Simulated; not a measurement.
# SrPd at 3 levels of theory: results, times and hardware

The system is a crystal of composition SrPd. A run at the HSE06 level (2 atoms, 6×6×6 k mesh) took 18 s, on 2 threads of an Arm Neoverse V2. Every run below took under a minute.

Cell: 2 atoms, space group Pm-3m, edges of 3.741 Å, angles of 90°, 26.18 Å³ per atom. Single points with forces and stress, run with an electronic-structure code. Settings: no spin polarisation. Each run used 2 threads of an Arm Neoverse V2.
- PBE (plane waves to 420 eV with PAW; 10×10×10 mesh): 1.4 s; no gap, pressure 0.0 GPa
- r²SCAN (plane waves to 500 eV with PAW; 10×10×10 mesh; also populations and fields on a grid): 4.2 s; no gap, pressure −1.2 GPa
- HSE06 (plane waves to 420 eV with PAW; 6×6×6 mesh; also populations and fields on a grid): 18 s; no gap, pressure 0.2 GPa

No ratio to PBE is drawn for r²SCAN or HSE06, since the runs differ in settings.

Starting cell: 2 atoms, space group Pm-3m, edges of 3.710 Å, angles of 90°, 25.54 Å³ per atom. Relaxation of cell and atoms, computed with an electronic-structure code. Settings: plane waves to 500 eV with PAW; a 12×12×12 k mesh; no spin polarisation. r²SCAN took 29 s on 1 thread of an Arm Neoverse V2. Result: relaxed volume 25.45 Å³/atom, no gap.

The HSE06 run was launched with `dft run input.yaml --threads 2 --pin off --max-ram 2662MiB --backend cpu --events-out ev --progress --plain --runs-dir out`.

Times are wall-clock times, each measured once on a shared host, where other jobs can slow it. The program was a development build of December 2026, and later builds may differ in speed. Results belong to these settings; their convergence is not shown here.
